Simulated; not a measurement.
# C24H8MnN9: results and run times by method

C24H8MnN9 has 42 atoms, and is taken here with a charge of −1 and with spin multiplicity 2. A run at the HSE06-D4/def2-SVP level (533 basis functions) needed 12 s, on one NVIDIA H100 GPU and 2 threads of an AMD EPYC 7R13 (Zen 3), building on an earlier run. Every run below took under a minute.

Neighbour distances: Mn–N 1.48 to 2.03 Å, C–N 1.17 to 1.37 Å, C–C 1.36 to 1.44 Å, C–H 1.09 Å. Single points, computed with an electronic-structure code. Settings: def2-SVP (533 functions); unrestricted; no search from other starts; density fitting; started from an earlier run. Hardware for each run: one NVIDIA H100 GPU and 2 threads of an AMD EPYC 7R13 (Zen 3).
- PBE-D4: 6.0 s; energy −2560.33955 hartree
- r²SCAN-D4: 9.0 s; energy −2561.34663 hartree
- BHLYP-D4: 11 s; energy −2561.18857 hartree
- HSE06-D4: 12 s; energy −2560.22080 hartree
- r²SCAN0-D4: 15 s; energy −2561.03988 hartree

No ratio to PBE-D4 is drawn for the higher levels, because of a start from an earlier run. ⟨S²⟩ of the unrestricted determinant reaches 1.51, against 0.75 for a pure spin state.

The HSE06-D4 run was launched with `dft run in.yaml --threads 2 --pin off --events-out ev --progress --plain --max-ram 31744MiB --backend cuda --devices 0, --max-vram 18GiB`.

Times are wall-clock times, each measured once on a shared host, where other jobs can slow it. Other jobs may have used the GPU too. The times of the program are those of a development build of December 2026. The results hold for the settings shown, and need not be converged.
